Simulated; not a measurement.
# C6H7FO: results and run times by method

C6H7FO (SMILES C#CC1COC(F)C1) has 15 atoms, and is taken here as neutral and with spin multiplicity 1. A run at the CCSD(T)/def2-SVP level (147 basis functions) needed 1.8 min, on 2 threads of an Intel Xeon at 2.5 GHz (Skylake/Cascade Lake). Every run below took under five minutes.

Neighbour distances: C–F 1.38 Å, C–O 1.37 to 1.42 Å, C–C 1.21 to 1.54 Å, C–H 1.07 to 1.10 Å. Single points, computed with an electronic-structure code. Hardware for each run: 2 threads of an Intel Xeon at 2.5 GHz (Skylake/Cascade Lake).

| Method | Basis | Energy (hartree) | Correlation energy (hartree) | HOMO–LUMO gap (eV) | Dipole (D) | Wall time | Notes |
| --- | --- | --- | --- | --- | --- | --- | --- |
| PBE0 | def2-SVPD (222 functions) | −407.11426 | – | 8.52 | 1.99 | 21 s | also forces |
| MP2 | def2-TZVPP (346 functions) | −407.12069 | −1.44307 | – | – | 39 s | 8 frozen orbitals |
| CCSD(T) | def2-SVP (147 functions) | −406.45662 | −1.25050 | – | – | 1.8 min | 8 frozen orbitals |

No ratio to PBE0/def2-SVPD is drawn for MP2/def2-TZVPP or CCSD(T)/def2-SVP, since the runs differ in settings.

Another geometry was used too. Neighbour distances: C–F 1.39 Å, C–O 1.37 to 1.42 Å, C–C 1.20 to 1.54 Å, C–H 1.05 to 1.10 Å. Single point, computed with an electronic-structure code. Settings: def2-SVP (147 functions); no search from other starts. r²SCAN-D4 took 6.0 s on 2 threads of an Intel Xeon at 2.5 GHz (Skylake/Cascade Lake). Result: energy −407.31266 hartree, HOMO–LUMO gap 7.19 eV.

The CCSD(T)/def2-SVP run was launched with `dft run input.yaml --threads 2 --pin off --max-ram 5220MiB --events-out events.jsonl --progress --plain --runs-dir runs`.

Each time is the wall time of a single run on a host shared with other jobs, which makes it rough. The program was a development build of December 2026, and later builds may differ in speed. Unless noted, its times include a search for a lower state from other starts. Results belong to these settings; their convergence is not shown here.
